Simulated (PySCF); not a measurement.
# What PBE and ωB97X cost for C5H9O2

C5H9O2 (SMILES CC(C)=CC([O-])O) has 16 atoms, and is taken here with a charge of −1 and with spin multiplicity 1. A run at the ωB97X-D3(BJ)/def2-SVPD level (218 basis functions) finished in 6.2 s in PySCF, on 1 thread of an AMD EPYC 9R45 (Zen 5). Every run below took under a minute.

Neighbour distances: C–O 1.30 to 1.49 Å, C–C 1.34 to 1.53 Å, O–H 0.97 Å, C–H 1.10 to 1.14 Å. Single points, computed with PySCF 2.14.0 (with in-house routines). Settings: density fitting. Each one ran with 1 thread of an AMD EPYC 9R45 (Zen 5).
- PBE (aug-pcseg-1, 242 functions): 29 s; energy −345.93553 hartree, HOMO–LUMO gap 1.46 eV
- ωB97X-D3(BJ) (def2-SVPD, 218 functions): 6.2 s; energy −346.29701 hartree, HOMO–LUMO gap 8.44 eV

No ratio is drawn from the two times, since the runs differ in settings. The highest filled level lies above zero in at least one run, where the extra charge is then held only by the finite basis.

Times are wall-clock times, each measured once on a host shared with other jobs, which makes it rough. Results belong to these settings; their convergence is not shown here.
